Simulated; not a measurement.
# How long does PBE0 take for As5Te?

As5Te has 6 atoms, and is taken here with a charge of −1 and with spin multiplicity 3, which need not be its ground state. A run at the PBE0-D4/def2-SVP level (186 basis functions) finished in 43 s, on 4 threads of an Arm Neoverse V1. Every run below took under a minute.

Neighbour distances: As–Te 2.47 Å, As–As 2.31 to 2.33 Å. Single points, computed with an electronic-structure code. Settings: def2-SVP (186 functions); unrestricted; no search from other starts; core potential. Hardware for each run: 4 threads of an Arm Neoverse V1.

| Method | Energy (hartree) | Wall time | Notes |
| --- | --- | --- | --- |
| PBE-D4 | −11444.54149 | 9.0 s | started from an earlier run |
| r²SCAN-D4 | −11446.29071 | 21 s | started from an earlier run |
| PBE0-D4 | −11444.86144 | 43 s |  |

No ratio to PBE-D4 is drawn for r²SCAN-D4 or PBE0-D4, because of different settings or a start from an earlier run. The highest filled level lies above zero in at least one run, where the extra charge is then held only by the finite basis.

The PBE0-D4 run was launched with `dft run in.yaml --threads 4 --pin off --events-out ev --progress --plain --max-ram 4787MiB`.

Times are wall-clock times, each measured once on a shared host, where other jobs can slow it. The program was a development build of December 2026, and later builds may differ in speed. Results belong to these settings; their convergence is not shown here.
